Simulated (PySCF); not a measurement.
# Timings for C8H7N: OPBE and PBE0

C8H7N (SMILES C=C1C=C(C)C(C#N)=C1) has 16 atoms, and is taken here as neutral and with spin multiplicity 1. A TDDFT calculation at the PBE0/def2-SVPD level (236 basis functions) needed 88 s in PySCF, on 1 thread of an Arm Neoverse N1. Every run below took under five minutes.

Neighbour distances: C–N 1.15 Å, C–C 1.34 to 1.48 Å, C–H 1.07 to 1.09 Å. TDDFT calculation with polarisability, run with PySCF 2.14.0 (with in-house routines). Settings: def2-SVPD (236 functions); density fitting. PBE0 (6 singlets and 2 triplets) took 88 s on 1 thread of an Arm Neoverse N1. Result: lowest singlet excitation 3.21 eV, HOMO–LUMO gap 4.22 eV.

Neighbour distances: C–N 1.15 Å, C–C 1.34 to 1.48 Å, C–H 1.07 to 1.09 Å. NMR calculation, run with PySCF 2.14.0 (with in-house routines). Settings: pcSseg-1 (188 functions); density fitting. OPBE took 35 s on 1 thread of an Arm Neoverse V2. Result: mean C shielding 70.8 ppm, mean H shielding 27.03 ppm, HOMO–LUMO gap 2.44 eV.

Each time is the wall time of a single run on a shared host, where other jobs can slow it. Results belong to these settings; their convergence is not shown here.
